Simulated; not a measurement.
# The cost of calculations on C7H8

C7H8 has 15 atoms, and is taken here with a charge of +1 and with spin multiplicity 2. A run at the CCSD(T)/def2-TZVPP level (329 basis functions) took 46 s, on one NVIDIA H100 GPU and 2 threads of an AMD EPYC 7R13 (Zen 3). Every run below took under a minute.

Neighbour distances: C–C 1.34 to 1.48 Å, C–H 1.08 to 1.10 Å. Single points, computed with an electronic-structure code. Settings: unrestricted. Hardware for each run: one NVIDIA H100 GPU and 2 threads of an AMD EPYC 7R13 (Zen 3).

| Method | Basis | Energy (hartree) | Correlation energy (hartree) | Wall time | Notes |
| --- | --- | --- | --- | --- | --- |
| PBE-D4 | def2-TZVPP (329 functions) | −270.96055 | – | 6.5 s |  |
| r²SCAN-D4 | def2-TZVPP (329 functions) | −271.15506 | – | 6.0 s |  |
| B3LYP-D4 | def2-TZVPP (329 functions) | −271.34201 | – | 9.5 s |  |
| PBE0-D4 | def2-TZVPP (329 functions) | −270.99145 | – | 11 s |  |
| ωB97M-V | def2-TZVPP (329 functions) | −271.18589 | – | 12 s |  |
| B2PLYP | def2-TZVPP (329 functions) | −271.06268 | – | 10 s | 7 frozen orbitals |
| MP2 | def2-QZVPP (639 functions) | −270.66608 | −1.11949 | 18 s | 7 frozen orbitals |
| CCSD(T) | def2-TZVPP (329 functions) | −270.69688 | −1.16192 | 46 s | 7 frozen orbitals |

No ratio to PBE-D4/def2-TZVPP is drawn for the higher levels, because of different settings or searches for a lower state.

The CCSD(T)/def2-TZVPP run was launched with `dft run in.yaml --threads 2 --pin off --events-out ev --progress --plain --max-ram 32768MiB --backend cuda --devices 0, --max-vram 18GiB`.

Times are wall-clock times, each measured once on a shared host, where other jobs can slow it. Other jobs may have used the GPU too. The times of the program are those of a development build of December 2026. Unless noted, its times include a search for a lower state from other starts. Results belong to these settings; their convergence is not shown here.
